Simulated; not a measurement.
# What PBE and HSE06 cost for Ge

The system is a crystal of composition Ge. A relaxation of cell and atoms at the HSE06 level (4 atoms, 4×4×4 k mesh) finished in 2.6 min, on one NVIDIA H100 GPU and 2 threads of an AMD EPYC 7R13 (Zen 3). Every run below took under ten minutes.

Starting cell: 4 atoms, space group Fmmm, edges of 5.873, 5.752 and 3.905 Å, angles of 72.1°, 68.7° and 39.2°, 19.42 Å³ per atom. Relaxations of cell and atoms, run with an electronic-structure code. Further output: fields on a grid. Settings: no spin polarisation.
- PBE (plane waves to 420 eV with PAW; 12×12×12 mesh): 4.3 min on 1 thread of an Intel Xeon Platinum 8259CL (Cascade Lake); relaxed volume 19.37 Å³/atom, no gap
- r²SCAN (plane waves to 500 eV with PAW; 12×12×12 mesh): 5.3 min on 2 threads of an Intel Xeon Platinum 8375C (Ice Lake); relaxed volume 18.79 Å³/atom, no gap
- HSE06 (plane waves to 420 eV with PAW; 4×4×4 mesh): 2.6 min on one NVIDIA H100 GPU and 2 threads of an AMD EPYC 7R13 (Zen 3); relaxed volume 18.72 Å³/atom, no gap
- PBE0 (plane waves to 420 eV with PAW; 4×4×4 mesh): 2.9 min on one NVIDIA H100 GPU and 2 threads of an AMD EPYC 7R13 (Zen 3); relaxed volume 18.62 Å³/atom, no gap

No ratio to PBE is drawn for r²SCAN, HSE06 or PBE0, since the runs differ in hardware and settings.

The r²SCAN run was launched with `dft run input.yaml --threads 2 --pin off --max-ram 5120MiB --backend cpu --events-out ev --progress --plain --runs-dir out`.

Each time is the wall time of a single run on a host shared with other jobs, which makes it rough. Other jobs may have used the GPU too. The program was a development build of December 2026, and later builds may differ in speed. Results belong to these settings; their convergence is not shown here.
